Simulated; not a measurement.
# What HF and r²SCAN cost for GeSiNH5F2

GeSiNH5F2 has 10 atoms, and is taken here as neutral and with spin multiplicity 1. A run at the r²SCAN-D4/def2-SVP level (117 basis functions) took 2.1 s, on 2 threads of an Intel Xeon Platinum 8259CL (Cascade Lake). Every run below took under ten seconds.

Neighbour distances include: Ge–F 1.84 Å, Ge–N 1.84 Å, Si–F 1.61 Å, Si–N 1.73 Å. No bond of normal length joins GeSiNH3F2, H and H, which come within 0.80 Å. Single points, run with an electronic-structure code. Each run used 2 threads of an Intel Xeon Platinum 8259CL (Cascade Lake).
- r²SCAN-D4 (def2-SVP, 117 functions; no search from other starts): 2.1 s; energy −2623.33565 hartree, HOMO–LUMO gap 4.39 eV
- HF (STO-3G, 47 functions): 0.42 s; energy −2590.07457 hartree

No cost ratio is given, since the runs differ in settings.

The r²SCAN-D4/def2-SVP run was launched with `dft run input.yaml --threads 2 --pin off --max-ram 4350MiB --events-out events.jsonl --progress --plain --runs-dir runs`.

Times are wall-clock times, each measured once on a host shared with other jobs, which makes it rough. The times of the program are those of a development build of December 2026. Unless noted, its times include a search for a lower state from other starts. The results hold for the settings shown, and need not be converged.
